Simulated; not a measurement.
# C8H7N: results and run times by method

C8H7N (SMILES N#CC1=CC2C=CC1C2) has 16 atoms, and is taken here as neutral and with spin multiplicity 1. A geometry optimisation at the B3LYP-D4/def2-TZVP level (321 basis functions) needed 67 s, on 4 threads of an Intel Xeon Platinum 8375C (Ice Lake). Every run below took under five minutes.

Neighbour distances at the start: C–N 1.18 Å, C–C 1.35 to 1.56 Å, C–H 1.10 to 1.11 Å. Geometry optimisations, run with an electronic-structure code.
- PBE-D4 (def2-SVP, 161 functions): 28 s on 4 threads of an Arm Neoverse N1; energy −363.02406 hartree, dipole 4.38 D
- r²SCAN-D4 (def2-TZVP, 321 functions): 66 s on 4 threads of an Intel Xeon Platinum 8375C (Ice Lake); energy −363.65125 hartree, dipole 4.82 D
- HF (6-31G*, 149 functions): 32 s on 4 threads of an Arm Neoverse N1; energy −361.39269 hartree, dipole 4.85 D
- B3LYP-D4 (def2-TZVP, 321 functions): 67 s on 4 threads of an Intel Xeon Platinum 8375C (Ice Lake); energy −363.88901 hartree, dipole 4.76 D
- PBE0-D4 (def2-TZVP, 321 functions): 81 s on 4 threads of an Intel Xeon at 2.7 GHz; energy −363.44039 hartree, dipole 4.75 D

No ratio to PBE-D4/def2-SVP is drawn for r²SCAN-D4/def2-TZVP, B3LYP-D4/def2-TZVP or PBE0-D4/def2-TZVP, since the runs differ in hardware and settings.

The B3LYP-D4/def2-TZVP run was launched with `dft run input.yaml --threads 4 --pin off --max-ram 10240MiB --backend cpu --events-out ev --progress --plain --runs-dir out`.

Times are wall-clock times, each measured once on a host shared with other jobs, which makes it rough. The program was a development build of December 2026, and later builds may differ in speed. Unless noted, its times include a search for a lower state from other starts. Results belong to these settings; their convergence is not shown here.
